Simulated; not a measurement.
# The cost of calculations on As4

As4 (SMILES [As]#[As].[As]#[As]) has 4 atoms, and is taken here as neutral and with spin multiplicity 1. A run at the r²SCAN-D4/def2-SVP level (128 basis functions) took 3.9 s, on 2 threads of an Intel Xeon at 2.5 GHz (Skylake/Cascade Lake). Every run below took under ten seconds.

Neighbour distances: As–As 2.10 Å. No bond of normal length joins As2 and As2, which come within 3.17 Å. Single points, run with an electronic-structure code. Each one ran with 2 threads of an Intel Xeon at 2.5 GHz (Skylake/Cascade Lake).

| Method | Basis | Energy (hartree) | Wall time | Notes |
| --- | --- | --- | --- | --- |
| r²SCAN-D4 | def2-SVP (128 functions) | −8942.40912 | 3.9 s | no search from other starts |
| HF | STO-3G (72 functions) | −8837.09953 | 2.1 s |  |

No ratio is drawn from the two times, since the runs differ in settings.

The r²SCAN-D4/def2-SVP run was launched with `dft run input.yaml --threads 2 --pin off --max-ram 4350MiB --events-out events.jsonl --progress --plain --runs-dir runs`.

Each time is the wall time of a single run on a shared host, where other jobs can slow it. The program was a development build of December 2026, and later builds may differ in speed. Unless noted, its times include a search for a lower state from other starts. The results hold for the settings shown, and need not be converged.
